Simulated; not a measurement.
# What PBE and PBE0 cost for FeH8O4Cl2

FeH8O4Cl2 has 15 atoms, and is taken here as neutral and with spin multiplicity 5, which need not be its ground state. A geometry optimisation at the PBE0-D4/def2-TZVP level (291 basis functions) finished in 31 min, on 4 threads of an Arm Neoverse V1.

Neighbour distances at the start: Fe–Cl 2.31 to 2.48 Å, Fe–O 2.23 to 2.29 Å, O–H 0.98 to 1.00 Å. Geometry optimisations, computed with an electronic-structure code. Settings: unrestricted.
- PBE-D4 (def2-SVP, 163 functions): 96 s on 4 threads of an Intel Xeon at 2.7 GHz; energy −2488.38370 hartree, dipole 3.53 D
- HF (def2-SVP, 163 functions): 5.1 min on 4 threads of an Intel Xeon at 2.7 GHz; energy −2485.08641 hartree, dipole 6.74 D
- PBE0-D4 (def2-TZVP, 291 functions): 31 min on 4 threads of an Arm Neoverse V1; energy −2489.35617 hartree, dipole 3.35 D

No ratio to PBE-D4/def2-SVP is drawn for PBE0-D4/def2-TZVP, since the runs differ in hardware and settings.

The PBE0-D4/def2-TZVP run was launched with `dft run input.yaml --threads 4 --pin off --max-ram 10240MiB --backend cpu --events-out ev --progress --plain --runs-dir out`.

Each time is the wall time of a single run on a host shared with other jobs, which makes it rough. The times of the program are those of a development build of December 2026. Unless noted, its times include a search for a lower state from other starts. Results belong to these settings; their convergence is not shown here.
